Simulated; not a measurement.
# C2HSi at 12 levels of theory: results, times and hardware

C2HSi has 4 atoms, and is taken here as neutral and with spin multiplicity 4, which need not be its ground state. A run at the CCSD(T)/def2-QZVPP level (214 basis functions) needed 2.0 min, on 4 threads of an Arm Neoverse N1. Every run below took under five minutes.

Neighbour distances: Si–C 1.84 to 1.88 Å, C–C 1.30 Å, C–H 1.08 Å. Single points, computed with an electronic-structure code.

| Method | Basis | Energy (hartree) | Correlation energy (hartree) | Wall time | Hardware | Notes |
| --- | --- | --- | --- | --- | --- | --- |
| BLYP | cc-pVDZ (51 functions) | −366.01681 | – | 1.3 s | 1 thread, Arm Neoverse V1 | unrestricted |
| PBE | cc-pVDZ (51 functions) | −365.80315 | – | 1.4 s | 1 thread, Arm Neoverse V1 | unrestricted |
| r²SCAN | cc-pVDZ (51 functions) | −365.98160 | – | 3.5 s | 1 thread, Arm Neoverse V1 | unrestricted |
| HF | cc-pVDZ (51 functions) | −365.02699 | – | 1.1 s | 1 thread, Arm Neoverse V1 | unrestricted |
| B3LYP | cc-pVDZ (51 functions) | −366.05972 | – | 1.8 s | 1 thread, Arm Neoverse V1 | unrestricted |
| PBE0 | cc-pVDZ (51 functions) | −365.83259 | – | 2.0 s | 1 thread, Arm Neoverse V1 | unrestricted |
| ωB97M-V | cc-pVDZ (51 functions) | −365.99180 | – | 8.5 s | 1 thread, Arm Neoverse V1 | unrestricted |
| B2PLYP | cc-pVDZ (51 functions) | −365.83680 | – | 4.2 s | 1 thread, Arm Neoverse V1 | 7 frozen orbitals; unrestricted |
| RPA@PBE | cc-pVDZ (51 functions) | −365.50115 | −0.50213 | 2.1 s | 1 thread, Arm Neoverse V1 | 7 frozen orbitals; unrestricted |
| MRCISD+Q(9,6) | STO-3G (20 functions) | −360.86900 | – | 0.75 s | 1 thread, Arm Neoverse V1 | frozen core; restricted open-shell |
| CCSD(T) | cc-pVDZ (51 functions) | −365.36241 | −0.33542 | 7.0 s | 1 thread, Arm Neoverse V1 | 7 frozen orbitals; unrestricted |
| CCSD(T) | def2-TZVPP (118 functions) | −365.45977 | −0.39989 | 7.0 s | 1 × NVIDIA H100 + 2 threads, AMD EPYC 7R13 (Zen 3) | 7 frozen orbitals; unrestricted |
| CCSD(T) | def2-QZVPP (214 functions) | −365.49265 | −0.42091 | 2.0 min | 4 threads, Arm Neoverse N1 | 7 frozen orbitals; unrestricted |
| CCSDT(Q) | cc-pVDZ (51 functions) | −365.36526 | −0.33827 | 65 s | 1 thread, Arm Neoverse V1 | 7 frozen orbitals; unrestricted |

No ratio to PBE/cc-pVDZ is drawn for the higher levels, because of different hardware or settings or searches for a lower state. CCSDT(Q)/cc-pVDZ lies 2.85 millihartree below CCSD(T)/cc-pVDZ.

The CCSD(T)/def2-QZVPP run was launched with `dft run in.yaml --threads 4 --pin off --events-out ev --progress --plain --max-ram 9574MiB`.

Times are wall-clock times, each measured once on a host shared with other jobs, which makes it rough. Other jobs may have used the GPU too. The program was a development build of December 2026, and later builds may differ in speed. Unless noted, its times include a search for a lower state from other starts. The results hold for the settings shown, and need not be converged.
